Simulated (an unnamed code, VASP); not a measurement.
# How long does HSE06 take for Ca3MgO4?

The system is a periodic cell of composition Ca3MgO4. A run at the HSE06 level (64 atoms, 1×1×1 k mesh) needed 18 min in VASP, on one NVIDIA H100 GPU and 4 MPI ranks on an AMD EPYC 7R13 (Zen 3).

Cell: 64 atoms, space group P1, edges of 9.282 Å, angles of 90°, 12.49 Å³ per atom. Single points with forces and stress, run with VASP 6.6.1. Settings: a 1×1×1 k mesh; no spin polarisation.

| Method | Basis | Gap (eV) | Pressure (GPa) | Largest force (eV/Å) | Wall time | Hardware | Notes |
| --- | --- | --- | --- | --- | --- | --- | --- |
| r²SCAN | PAW (Ca_sv, Mg, O), 660 eV | 4.49 | 4.2 | 0.234 | 20 min | 1 MPI rank, Intel Xeon (Emerald Rapids) |  |
| HSE06 | PAW (Ca_sv, Mg, O), 520 eV | 5.67 | 4.0 | 0.187 | 18 min | 1 × NVIDIA H100 + 4 MPI ranks, AMD EPYC 7R13 (Zen 3) | PRECFOCK = Fast |

No cost ratio is given, since the runs differ in hardware and settings. The times of r²SCAN and HSE06 include a first step with PBE, which took 6.0 min and 4.4 min. A busy host probably lengthened the run of HSE06.

Starting cell: 64 atoms, space group P1, edges of 9.259 Å, angles of 90°, 12.40 Å³ per atom. Relaxation of the atoms and part of the cell, run with the unnamed code. Further output: populations. Settings: plane waves to 420 eV with PAW; a 1×1×1 shifted k mesh; no spin polarisation; PBEsol. Result: relaxed volume 12.49 Å³/atom, gap 5.67 eV.

Each step of the HSE06 run was launched with `mpirun -np 4 vasp_gam > vasp.out`.

Each time is the wall time of a single run on a shared host, where other jobs can slow it. Other jobs may have used the GPU too. Gaps are read on the k mesh, which can miss the band edges. Results belong to these settings; their convergence is not shown here.
